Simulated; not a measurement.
# What PBEsol and HSE06 cost for Li65O31

The system is a supercell of composition Li65O31 with a charge of −1 per cell. A run at the HSE06 level (96 atoms, 1×1×1 shifted k mesh) took 20 s, on one NVIDIA GB200 GPU and 8 threads of an Arm Neoverse V2. Every run below took under five minutes.

Cell: 96 atoms, edges of 9.160 Å, angles of 90°, 8.01 Å³ per atom. Single point with forces, populations and analysis of states, run with an electronic-structure code. Settings: plane waves to 420 eV with PAW; a 1×1×1 shifted k mesh; spin-polarised; symmetry off. HSE06 took 20 s on one NVIDIA GB200 GPU and 8 threads of an Arm Neoverse V2. Result: gap 1.36 eV, largest force 0.169 eV/Å, net moment 2.00 μB.

Starting cell: 96 atoms, edges of 9.160 Å, angles of 90°, 8.01 Å³ per atom. Its atoms' positions may differ from those above. Relaxation of the atoms, computed with an electronic-structure code. Further output: populations. Settings: plane waves to 420 eV with PAW; a 1×1×1 shifted k mesh; no spin polarisation; symmetry off. PBEsol took 4.5 min on 7 threads of an Arm Neoverse V2. Result: gap 0.19 eV.

The HSE06 run was launched with `dft run in.yaml --threads 8 --pin off --max-ram 118750MiB --runs-dir r --events-out ev --progress --plain --backend cuda --devices 0, --max-vram 170GiB`.

Each time is the wall time of a single run on a shared host, where other jobs can slow it. Other jobs may have used the GPU too. The program was a development build of December 2026, and later builds may differ in speed. With spin, its times can include a search for a lower state. Gaps lie between the cell's highest filled and lowest empty level on the k mesh. Results belong to these settings; their convergence is not shown here.
